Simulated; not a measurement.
# CH3NO2Zn at 11 levels of theory: results, times and hardware

CH3NO2Zn (SMILES OC(O)=[N][ZnH]) has 8 atoms, and is taken here as neutral and with spin multiplicity 1. A run at the CCSD(T)/def2-TZVPP level (230 basis functions) finished in 51 s, on 4 threads of an AMD EPYC 9R45 (Zen 5). Every run below took under a minute.

Neighbour distances include: Zn–N 1.79 Å, C–O 1.34 to 1.35 Å, C–N 1.25 Å, Zn–H 1.52 Å. Single points, computed with an electronic-structure code. Hardware for each run: 4 threads of an AMD EPYC 9R45 (Zen 5).

| Method | Basis | Energy (hartree) | Correlation energy (hartree) | HOMO–LUMO gap (eV) | Dipole (D) | Wall time | Notes |
| --- | --- | --- | --- | --- | --- | --- | --- |
| LDA | def2-TZVPP (230 functions) | −2019.87038 | – | 4.38 | – | 0.60 s |  |
| BLYP-D4 | def2-TZVPP (230 functions) | −2024.66762 | – | 4.30 | – | 0.90 s |  |
| B97M-V | def2-TZVPP (230 functions) | −2024.20613 | – | 4.73 | – | 2.5 s |  |
| r²SCAN-D4 | def2-TZVPP (230 functions) | −2024.48242 | – | 4.95 | 1.23 | 1.7 s | also forces |
| HSE06-D4 | def2-TZVPP (230 functions) | −2024.09120 | – | 5.67 | – | 1.4 s |  |
| LC-ωPBE | def2-TZVPP (230 functions) | −2024.23653 | – | 11.04 | – | 1.1 s |  |
| PBE0-D4 | def2-TZVPP (230 functions) | −2024.10432 | – | 6.43 | – | 1.2 s |  |
| PBE-QIDH | def2-TZVPP (230 functions) | −2023.81574 | – | – | – | 2.2 s | 13 frozen orbitals |
| MP2 | def2-QZVPP (418 functions) | −2023.18996 | −1.44191 | – | – | 7.5 s | 13 frozen orbitals |
| RPA@PBE | def2-TZVPP (230 functions) | −2023.51692 | −1.91073 | – | – | 2.0 s | 13 frozen orbitals |
| CCSD(T) | def2-TZVPP (230 functions) | −2023.04754 | −1.35207 | – | – | 51 s | 13 frozen orbitals |

On like hardware and at like settings, PBE-QIDH/def2-TZVPP took about 0.88 times as long as B97M-V/def2-TZVPP, RPA@PBE/def2-TZVPP about 0.82 times and CCSD(T)/def2-TZVPP about 20 times. A ratio under one can come from fewer iterations or a quieter host. No ratio to B97M-V/def2-TZVPP is drawn for MP2/def2-QZVPP, since the runs differ in settings.

The CCSD(T)/def2-TZVPP run was launched with `dft run in.yaml --threads 4 --pin off --events-out ev --progress --plain --max-ram 10444MiB`.

Times are wall-clock times, each measured once on a host shared with other jobs, which makes it rough. The program was a development build of December 2026, and later builds may differ in speed. Unless noted, its times include a search for a lower state from other starts. Results belong to these settings; their convergence is not shown here.
